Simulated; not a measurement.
# CH2Ge at 11 levels of theory: results, times and hardware

CH2Ge has 4 atoms, and is taken here with a charge of +1 and with spin multiplicity 4, which need not be its ground state. A run at the CCSDTQ/cc-pVDZ level (51 basis functions) took 28 s, on one NVIDIA H100 GPU and 2 threads of an AMD EPYC 7R13 (Zen 3). Every run below took under a minute.

Neighbour distances: Ge–C 1.96 Å, C–H 1.09 Å. Single points, run with an electronic-structure code.

| Method | Basis | Energy (hartree) | Correlation energy (hartree) | Wall time | Hardware | Notes |
| --- | --- | --- | --- | --- | --- | --- |
| PBE | cc-pVTZ (101 functions) | −2115.51849 | – | 1.8 s | 1 × NVIDIA H100 + 2 threads, AMD EPYC 7R13 (Zen 3) | unrestricted |
| r²SCAN | cc-pVTZ (101 functions) | −2115.85544 | – | 2.7 s | 1 × NVIDIA H100 + 2 threads, AMD EPYC 7R13 (Zen 3) | unrestricted |
| HF | cc-pVTZ (101 functions) | −2114.05496 | – | 4.6 s | 1 thread, AMD EPYC 7R13 (Zen 3) | unrestricted |
| HSE06 | cc-pVTZ (101 functions) | −2115.57673 | – | 1.7 s | 1 × NVIDIA H100 + 2 threads, AMD EPYC 7R13 (Zen 3) | unrestricted |
| PBE0 | cc-pVTZ (101 functions) | −2115.57803 | – | 1.7 s | 1 × NVIDIA H100 + 2 threads, AMD EPYC 7R13 (Zen 3) | unrestricted |
| ωB97M-V | cc-pVTZ (101 functions) | −2115.75076 | – | 3.7 s | 1 × NVIDIA H100 + 2 threads, AMD EPYC 7R13 (Zen 3) | unrestricted |
| B2PLYP | cc-pVTZ (101 functions) | −2115.44071 | – | 1.9 s | 1 × NVIDIA H100 + 2 threads, AMD EPYC 7R13 (Zen 3) | 15 frozen orbitals; unrestricted |
| RPA@PBE | cc-pVTZ (101 functions) | −2114.39422 | −0.37176 | 2.1 s | 1 × NVIDIA H100 + 2 threads, AMD EPYC 7R13 (Zen 3) | 15 frozen orbitals; unrestricted |
| CCSD(T) | cc-pVTZ (101 functions) | −2114.27180 | −0.21681 | 2.7 s | 1 × NVIDIA H100 + 2 threads, AMD EPYC 7R13 (Zen 3) | 15 frozen orbitals; unrestricted |
| CCSDT(Q) | cc-pVTZ (101 functions) | −2114.27338 | −0.21839 | 7.0 s | 1 × NVIDIA H100 + 2 threads, AMD EPYC 7R13 (Zen 3) | 15 frozen orbitals; unrestricted |
| CCSDTQ | cc-pVDZ (51 functions) | −2114.15502 | −0.19185 | 28 s | 1 × NVIDIA H100 + 2 threads, AMD EPYC 7R13 (Zen 3) | 15 frozen orbitals; restricted open-shell |

No ratio to PBE/cc-pVTZ is drawn for the higher levels, because of different settings or searches for a lower state. CCSDT(Q)/cc-pVTZ lies 1.58 millihartree below CCSD(T)/cc-pVTZ. A busy host probably lengthened the run of CCSDTQ/cc-pVDZ.

The CCSDTQ/cc-pVDZ run was launched with `dft run in.yaml --threads 2 --pin off --events-out ev --progress --plain --max-ram 16896MiB --backend cuda --devices 0, --max-vram 18GiB`.

Each time is the wall time of a single run on a shared host, where other jobs can slow it. Other jobs may have used the GPU too. The program was a development build of December 2026, and later builds may differ in speed. Unless noted, its times include a search for a lower state from other starts. Results belong to these settings; their convergence is not shown here.
